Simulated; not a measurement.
Timings for MgSiH5OCl: r²SCAN and B3LYP

MgSiH5OCl has 9 atoms, and is taken here as neutral and with spin multiplicity 1. A geometry optimisation at the B3LYP-D4/def2-SVP level (93 basis functions) finished in 46 s, on 2 threads of an Arm Neoverse V2.

Neighbour distances at the start: Mg–Cl 2.20 Å, Mg–O 1.99 Å, Si–H 1.45 to 1.49 Å, O–H 0.96 Å. No bond of normal length joins MgHOCl and SiH4, which come within 2.28 Å. Geometry optimisation, run with an electronic-structure code. Settings: def2-SVP (93 functions). B3LYP-D4 took 46 s on 2 threads of an Arm Neoverse V2. Result: energy −1027.80795 hartree, dipole 2.84 D.

Neighbour distances at the start: Mg–Cl 2.20 Å, Mg–O 1.99 Å, Si–H 1.46 to 1.49 Å, O–H 0.97 Å. No bond of normal length joins MgHOCl and SiH4, which come within 2.28 Å. Geometry optimisation, computed with an electronic-structure code. Settings: def2-SVP (93 functions). r²SCAN took 40 s on 2 threads of an Intel Xeon Platinum 8488C (Sapphire Rapids). Result: energy −1027.61713 hartree, dipole 2.08 D.

The B3LYP-D4 run was launched with:
    dft run input.yaml --threads 2 --pin off --max-ram 3072MiB --backend cpu --events-out ev --progress --plain --runs-dir out

Each time is the wall time of a single run on a shared host, where other jobs can slow it. The times of the program are those of a development build of December 2026. Unless noted, its times include a search for a lower state from other starts. Results belong to these settings; their convergence is not shown here.
